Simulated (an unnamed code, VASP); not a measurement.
# Timings for Si24CO46: PBE, HSE06 and more

The system is a supercell of composition Si24CO46 with a charge of −1 per cell. A run at the HSE06 level (71 atoms, 1×1×1 k mesh) took 76 s in the unnamed code, on 8 threads of an Intel Xeon 6975P-C (Granite Rapids), building on an earlier run.

Cell: 71 atoms, edges of 10.042, 10.042 and 11.019 Å, angles of 90°, 90° and 120°, 13.55 Å³ per atom. Single points with forces, run with the unnamed code. Settings: a 1×1×1 k mesh; spin-polarised; total moment held. Hardware for each run: 8 threads of an Intel Xeon 6975P-C (Granite Rapids).
- PBE (plane waves to 420 eV with PAW (an earlier set); started from an earlier run): 2.6 s; gap 0.91 eV, largest force 0.019 eV/Å, net moment 1.00 μB
- r²SCAN (plane waves to 500 eV with PAW (an earlier set)): 13 s; gap 1.52 eV, largest force 0.388 eV/Å, net moment 1.00 μB
- HSE06 (plane waves to 420 eV with PAW (an earlier set); started from an earlier run; also populations, field gradients and analysis of states): 76 s; gap 2.35 eV, largest force 0.491 eV/Å, net moment 1.00 μB

No ratio to PBE is drawn for r²SCAN or HSE06, since the runs differ in settings. The gap is 1.44 eV wider with HSE06 than with PBE.

The cell is the same as above. Single points with forces, stress and populations, run with VASP 6.6.1. Settings: a 1×1×1 k mesh; spin-polarised; total moment held.
- PBE (plane waves to 520 eV with PAW (C, O, Si)): largest force 0.043 eV/Å, net moment 1.00 μB
- r²SCAN (plane waves to 580 eV with PAW (C, O, Si)): largest force 0.339 eV/Å, net moment 1.00 μB

The HSE06 run was launched with `dft run input.yaml --threads 8 --pin off --max-ram 19783MiB --backend cpu --events-out ev --progress --plain --runs-dir out`.

Times are wall-clock times, each measured once on a shared host, where other jobs can slow it. The times of the unnamed code are those of a development build of December 2026. With spin, its times can include a search for a lower state. Gaps lie between the cell's highest filled and lowest empty level on the k mesh. The 1×1×1 mesh is coarse, and a denser one would cost more. The results hold for the settings shown, and need not be converged.
